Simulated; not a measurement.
How long does CCSD(T) take for CH6BS?

CH6BS has 9 atoms, and is taken here with a charge of +1 and with spin multiplicity 1. A run at the CCSD(T)/def2-TZVPP level (188 basis functions) needed 29 s, on 2 threads of an Arm Neoverse V2.

Neighbour distances include: C–S 1.80 Å, B–S 1.85 Å, S–H 1.35 Å, C–H 1.09 Å. Single points, run with an electronic-structure code. Settings: def2-TZVPP (188 functions). Each one ran with 2 threads of an Arm Neoverse V2.

Method     Energy (hartree)  Correlation energy (hartree)  HOMO–LUMO gap (eV)  Wall time  Notes
PBE-D4     −464.21578        –                             –                   1.6 s
r²SCAN-D4  −464.41979        –                             –                   3.4 s
B3LYP-D4   −464.52958        –                             –                   2.5 s
PBE0-D4    −464.26729        –                             7.38                2.2 s
ωB97M-V    −464.41868        –                             –                   7.0 s
CCSD(T)    −463.85786        −0.51463                      –                   29 s       7 frozen orbitals

On like hardware and at like settings, r²SCAN-D4 took about 2.1 times as long as PBE-D4, ωB97M-V about 4.2 times and CCSD(T) about 17 times.

The CCSD(T) run was launched with:
    dft run in.yaml --threads 2 --pin off --events-out ev --progress --plain --max-ram 4352MiB

Times are wall-clock times, each measured once on a shared host, where other jobs can slow it. The program was a development build of December 2026, and later builds may differ in speed. Unless noted, its times include a search for a lower state from other starts. Results belong to these settings; their convergence is not shown here.
